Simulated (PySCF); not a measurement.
# Timings for LaNH6: TPSS and CAM-B3LYP

LaNH6 has 8 atoms, and is taken here as neutral and with spin multiplicity 1. A run at the CAM-B3LYP level (76 basis functions) needed 12 s in PySCF, on 2 threads of an Intel Xeon at 2.5 GHz (Skylake/Cascade Lake), building on an earlier run. Every run below took under a minute.

Neighbour distances: La–N 2.71 Å, La–H 2.15 Å, N–H 1.02 Å. Single points with forces, run with PySCF 2.14.0. Settings: La def2-SVP with ECP46, H def2-SVP, N def2-SVP (76 functions); density fitting; started from an earlier run. Each one ran with 2 threads of an Intel Xeon at 2.5 GHz (Skylake/Cascade Lake).

| Method | Energy (hartree) | HOMO–LUMO gap (eV) | Dipole (D) | Wall time |
| --- | --- | --- | --- | --- |
| TPSS | −89.86875 | 3.58 | 7.59 | 17 s |
| CAM-B3LYP | −89.77511 | 6.96 | 7.77 | 12 s |

No ratio is drawn from the two times, because of a start from an earlier run.

The CAM-B3LYP run was launched with `OMP_NUM_THREADS=2 python run.py`.

Each time is the wall time of a single run on a shared host, where other jobs can slow it. Results belong to these settings; their convergence is not shown here.
